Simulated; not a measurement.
# How long does CCSD(T) take for C2H3BO?

C2H3BO has 7 atoms, and is taken here as neutral and with spin multiplicity 1. A run at the CCSD(T)/def2-TZVPP level (166 basis functions) needed 25 s, on 2 threads of an Arm Neoverse V1. Every run below took under a minute.

Neighbour distances include: C–O 1.34 Å, C–C 1.32 Å, B–C 1.34 Å, O–H 0.96 Å. Single points, computed with an electronic-structure code. Settings: def2-TZVPP (166 functions). Hardware for each run: 2 threads of an Arm Neoverse V1.

| Method | Energy (hartree) | Correlation energy (hartree) | HOMO–LUMO gap (eV) | Wall time | Notes |
| --- | --- | --- | --- | --- | --- |
| PBE-D4 | −177.84620 | – | – | 1.3 s |  |
| r²SCAN-D4 | −177.96078 | – | – | 2.9 s |  |
| B3LYP-D4 | −178.07857 | – | – | 1.7 s |  |
| PBE0-D4 | −177.84934 | – | 4.42 | 1.7 s |  |
| ωB97M-V | −177.99203 | – | – | 5.5 s |  |
| CCSD(T) | −177.68634 | −0.69023 | – | 25 s | 4 frozen orbitals |

At the same numerical settings on the same kind of machine, r²SCAN-D4 took about 2.2 times as long as PBE-D4, ωB97M-V about 4.2 times and CCSD(T) about 19 times.

The CCSD(T) run was launched with `dft run in.yaml --threads 2 --pin off --events-out ev --progress --plain --max-ram 4352MiB`.

Times are wall-clock times, each measured once on a host shared with other jobs, which makes it rough. The times of the program are those of a development build of December 2026. Unless noted, its times include a search for a lower state from other starts. The results hold for the settings shown, and need not be converged.
